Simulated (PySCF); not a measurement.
# C3H5NO4S: results and run times by method

C3H5NO4S (SMILES C=C(C(N)=O)S(=O)(=O)O) has 14 atoms, and is taken here as neutral and with spin multiplicity 1. An NMR calculation at the PBE0/pcSseg-1 level (185 basis functions) needed 33 s in PySCF, on 1 thread of an Arm Neoverse V2. Every run below took under a minute.

Neighbour distances include: S–O 1.43 to 1.61 Å, C–S 1.79 Å, C–O 1.21 Å, C–N 1.34 Å. NMR calculations with field gradients, computed with PySCF 2.14.0 (with in-house routines). Settings: density fitting. Hardware for each run: 1 thread of an Arm Neoverse V2.

| Method | Basis | Mean C shielding (ppm) | Mean H shielding (ppm) | HOMO–LUMO gap (eV) | Wall time | Notes |
| --- | --- | --- | --- | --- | --- | --- |
| PBE0 | pcSseg-1 (185 functions) | 37.1 | 25.28 | 5.95 | 33 s | also fields on a grid |
| mPW1PW91 | pcSseg-0 (95 functions) | 36.1 | 26.66 | 6.20 | 12 s | continuum solvent, methanol |

No ratio is drawn from the two times, since the runs differ in settings.

Each time is the wall time of a single run on a host shared with other jobs, which makes it rough. The results hold for the settings shown, and need not be converged.
